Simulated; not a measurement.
# Ge4S4Cl8: results and run times by method

Ge4S4Cl8 has 16 atoms, and is taken here as neutral and with spin multiplicity 1. A run at the RPA@PBE/def2-SVP level (344 basis functions) took 15 s, on one NVIDIA H100 GPU and 2 threads of an AMD EPYC 7R13 (Zen 3), building on an earlier run.

Neighbour distances: Ge–Cl 2.16 Å, Ge–S 2.24 Å. Single points, computed with an electronic-structure code. Settings: no search from other starts.

| Method | Basis | Energy (hartree) | Correlation energy (hartree) | HOMO–LUMO gap (eV) | Dipole (D) | Wall time | Hardware | Notes |
| --- | --- | --- | --- | --- | --- | --- | --- | --- |
| PBE-D4 | def2-SVP (344 functions) | −13576.90239 | – | 3.49 | – | 12 s | 1 × NVIDIA H100 + 2 threads, AMD EPYC 7R13 (Zen 3) | started from an earlier run |
| r²SCAN-D4 | def2-TZVP (636 functions) | −13582.80901 | – | 3.93 | 0.46 | 19 s | 1 × NVIDIA H100 + 2 threads, AMD EPYC 7R13 (Zen 3) | density fitting; started from an earlier run; also forces |
| HF | 6-31G (264 functions) | −13566.20581 | – | 11.53 | – | 31 s | 2 threads, AMD EPYC 7R13 (Zen 3) |  |
| B3LYP-D4 | 6-31G (264 functions) | −13581.47504 | – | 4.69 | – | 43 s | 2 threads, AMD EPYC 7R13 (Zen 3) |  |
| HSE06-D4 | def2-TZVP (636 functions) | −13580.32230 | – | 4.79 | – | 11 s | 1 × NVIDIA H100 + 2 threads, AMD EPYC 7R13 (Zen 3) | density fitting; started from an earlier run |
| PBE0-D4 | def2-SVP (344 functions) | −13577.54070 | – | 5.61 | – | 13 s | 1 × NVIDIA H100 + 2 threads, AMD EPYC 7R13 (Zen 3) | started from an earlier run |
| MP2 | def2-SVP (344 functions) | −13567.89675 | −2.44717 | – | – | 11 s | 1 × NVIDIA H100 + 2 threads, AMD EPYC 7R13 (Zen 3) | 96 frozen orbitals; started from an earlier run |
| RPA@PBE | def2-SVP (344 functions) | −13568.97581 | −3.73162 | – | – | 15 s | 1 × NVIDIA H100 + 2 threads, AMD EPYC 7R13 (Zen 3) | 96 frozen orbitals; started from an earlier run |

On like hardware and at like settings, B3LYP-D4/6-31G took about 1.4 times as long as HF/6-31G. No ratio to HF/6-31G is drawn for the other higher levels, since the runs differ in hardware and settings. A busy host probably lengthened several of these runs.

The RPA@PBE/def2-SVP run was launched with `dft run in.yaml --threads 2 --pin off --events-out ev --progress --plain --max-ram 32768MiB --backend cuda --devices 0, --max-vram 18GiB`.

Times are wall-clock times, each measured once on a shared host, where other jobs can slow it. Other jobs may have used the GPU too. The program was a development build of December 2026, and later builds may differ in speed. Results belong to these settings; their convergence is not shown here.
